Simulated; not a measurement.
# What PBE and PBE0 cost for C12H10I2

C12H10I2 has 24 atoms, and is taken here as neutral and with spin multiplicity 3, which need not be its ground state. A run at the PBE0-D4/def2-SVP level (270 basis functions) finished in 48 s, on 4 threads of an Arm Neoverse V1.

Neighbour distances: I–I 3.31 Å, C–I 2.24 to 2.25 Å, C–C 1.39 to 1.41 Å, C–H 1.10 Å. Single points, computed with an electronic-structure code. Settings: def2-SVP (270 functions); unrestricted; no search from other starts; core potential. Each one ran with 4 threads of an Arm Neoverse V1.

| Method | Energy (hartree) | Wall time | Notes |
| --- | --- | --- | --- |
| PBE-D4 | −1057.65553 | 15 s | started from an earlier run |
| PBE0-D4 | −1057.74147 | 48 s |  |

No cost ratio is given, since the runs differ in settings.

The PBE0-D4 run was launched with `dft run in.yaml --threads 4 --pin off --events-out ev --progress --plain --max-ram 6963MiB`.

Each time is the wall time of a single run on a host shared with other jobs, which makes it rough. The program was a development build of December 2026, and later builds may differ in speed. Results belong to these settings; their convergence is not shown here.
